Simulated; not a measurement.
# Timings for ScTe2: LDA, r²SCAN and more

The system is a crystal of composition ScTe2. A run at the r²SCAN level (3 atoms, 10×10×6 k mesh) needed 12 s, on 2 threads of an Arm Neoverse V2.

Cell: 3 atoms, space group P-3m1, edges of 3.957, 3.957 and 6.821 Å, angles of 90°, 90° and 120°, 30.84 Å³ per atom. Single points with forces, stress and populations, run with an electronic-structure code. Settings: a 10×10×6 k mesh; no spin polarisation. Each run used 2 threads of an Arm Neoverse V2.

| Method | Basis | Gap (eV) | Pressure (GPa) | Largest force (eV/Å) | Wall time | Notes |
| --- | --- | --- | --- | --- | --- | --- |
| LDA | PAW, 420 eV | none | −4.0 | 0.282 | 4.1 s |  |
| PBEsol | PAW, 420 eV | none | −2.4 | 0.118 | 4.2 s |  |
| r²SCAN | PAW, 500 eV | none | −0.1 | 0.124 | 12 s | also fields on a grid |

No ratio to LDA is drawn for r²SCAN, since the runs differ in settings.

The r²SCAN run was launched with `dft run input.yaml --threads 2 --pin off --max-ram 2662MiB --backend cpu --events-out ev --progress --plain --runs-dir out`.

Each time is the wall time of a single run on a shared host, where other jobs can slow it. The program was a development build of December 2026, and later builds may differ in speed. Results belong to these settings; their convergence is not shown here.
